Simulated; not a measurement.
# MnGa4 at 3 levels of theory: results, times and hardware

The system is a crystal of composition MnGa4. A relaxation of cell and atoms at the r²SCAN level (5 atoms, 10×10×10 k mesh) took 3.6 min, on 1 thread of an Arm Neoverse V1. Every run below took under five minutes.

Starting cell: 5 atoms, space group Im-3m, edges of 4.801 Å, angles of 109.5°, 17.04 Å³ per atom. Relaxations of cell and atoms, computed with an electronic-structure code. Further output: populations. Settings: a 10×10×10 k mesh; spin-polarised. Each one ran with 1 thread of an Arm Neoverse V1.

| Method | Basis | Relaxed volume (Å³/atom) | Gap (eV) | Net moment (μB) | Wall time | Notes |
| --- | --- | --- | --- | --- | --- | --- |
| LDA | PAW, 420 eV | 16.18 | none | 0.41 | 2.5 min |  |
| PBE | PAW, 420 eV | 17.53 | none | 0.61 | 2.2 min |  |
| r²SCAN | PAW, 520 eV | 17.06 | none | 0.87 | 3.6 min | also fields on a grid |

No ratio to PBE is drawn for r²SCAN, since the runs differ in settings.

The r²SCAN run was launched with `dft run input.yaml --threads 1 --pin off --max-ram 2560MiB --backend cpu --events-out ev --progress --plain --runs-dir out`.

Each time is the wall time of a single run on a shared host, where other jobs can slow it. The times of the program are those of a development build of December 2026. With spin, its times can include a search for a lower state. Some runs may not have reached the lowest state. The results hold for the settings shown, and need not be converged.
